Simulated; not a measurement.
# W3O6 at 3 levels of theory: results, times and hardware

W3O6 has 9 atoms, and is taken here with a charge of +1 and with spin multiplicity 2. A run at the PBE0-D4/def2-TZVP level (306 basis functions) finished in 54 s, on 4 threads of an Arm Neoverse V2, building on an earlier run. Every run below took under five minutes.

Neighbour distances: W–W 2.40 to 2.92 Å, W–O 1.71 to 2.26 Å. Single points, computed with an electronic-structure code. Settings: def2-TZVP (306 functions); unrestricted; no search from other starts; core potential; started from an earlier run. Each one ran with 4 threads of an Arm Neoverse V2.
- PBE-D4 (also forces): 13 s; energy −652.56503 hartree
- r²SCAN-D4: 71 s; energy −652.75348 hartree
- PBE0-D4: 54 s; energy −652.30508 hartree

No ratio to PBE-D4 is drawn for r²SCAN-D4 or PBE0-D4, since the runs differ in settings.

The PBE0-D4 run was launched with `dft run in.yaml --threads 4 --pin off --events-out ev --progress --plain --max-ram 6963MiB`.

Each time is the wall time of a single run on a host shared with other jobs, which makes it rough. The program was a development build of December 2026, and later builds may differ in speed. The results hold for the settings shown, and need not be converged.
